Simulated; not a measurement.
# How long does CCSD(T) take for CH5BNSi?

CH5BNSi has 9 atoms, and is taken here with a charge of +1 and with spin multiplicity 1. A run at the CCSD(T)/def2-TZVPP level (205 basis functions) needed 59 s, on 2 threads of an Arm Neoverse V1. Every run below took under a minute.

Neighbour distances include: Si–C 1.91 Å, B–Si 2.04 Å, C–N 1.28 Å, B–N 1.62 Å. Single points, computed with an electronic-structure code. Settings: def2-TZVPP (205 functions). Hardware for each run: 2 threads of an Arm Neoverse V1.

| Method | Energy (hartree) | Correlation energy (hartree) | HOMO–LUMO gap (eV) | Wall time | Notes |
| --- | --- | --- | --- | --- | --- |
| PBE-D4 | −409.60854 | – | – | 2.4 s |  |
| r²SCAN-D4 | −409.80957 | – | – | 5.0 s |  |
| B3LYP-D4 | −409.95055 | – | – | 3.2 s |  |
| PBE0-D4 | −409.64601 | – | 4.32 | 3.1 s |  |
| ωB97M-V | −409.83857 | – | – | 10 s |  |
| CCSD(T) | −409.20182 | −0.62884 | – | 59 s | 8 frozen orbitals |

On like hardware and at like settings, r²SCAN-D4 took about 2.1 times as long as PBE-D4, ωB97M-V about 4.2 times and CCSD(T) about 24 times.

The CCSD(T) run was launched with `dft run in.yaml --threads 2 --pin off --events-out ev --progress --plain --max-ram 4352MiB`.

Times are wall-clock times, each measured once on a shared host, where other jobs can slow it. The times of the program are those of a development build of December 2026. Unless noted, its times include a search for a lower state from other starts. The results hold for the settings shown, and need not be converged.
